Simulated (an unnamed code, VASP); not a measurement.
# ZrPd4Zn: results and run times by method

The system is a crystal of composition ZrPd4Zn. A relaxation of cell and atoms at the r²SCAN level (6 atoms, 6×6×6 k mesh) finished in 36 min in VASP, with 1 MPI rank on an AMD EPYC 7R13 (Zen 3).

Starting cell: 6 atoms, space group F-43m, edges of 4.986 Å, angles of 60°, 14.61 Å³ per atom. Relaxation of cell and atoms, run with VASP 6.6.1. Settings: plane waves to 550 eV with PAW (Pd, Zn, Zr_sv); a 6×6×6 k mesh; no spin polarisation. r²SCAN took 36 min with 1 MPI rank on an AMD EPYC 7R13 (Zen 3). Result: relaxed volume 16.47 Å³/atom, no gap.

The time of r²SCAN includes a first relaxation with PBE, which took 7.0 min. A busy host probably lengthened the run of r²SCAN.

Starting cell: 6 atoms, space group F-43m, edges of 4.966 Å, angles of 60°, 14.43 Å³ per atom. Relaxation of cell and atoms, computed with the unnamed code. Settings: plane waves to 420 eV with PAW; a 6×6×6 k mesh; no spin polarisation. PBEsol result: relaxed volume 16.10 Å³/atom, no gap.

Each step of the r²SCAN run was launched with `mpirun -np 1 vasp_std > vasp.out`.

Each time is the wall time of a single run on a host shared with other jobs, which makes it rough. The unnamed code was a development build of December 2026. Results belong to these settings; their convergence is not shown here.
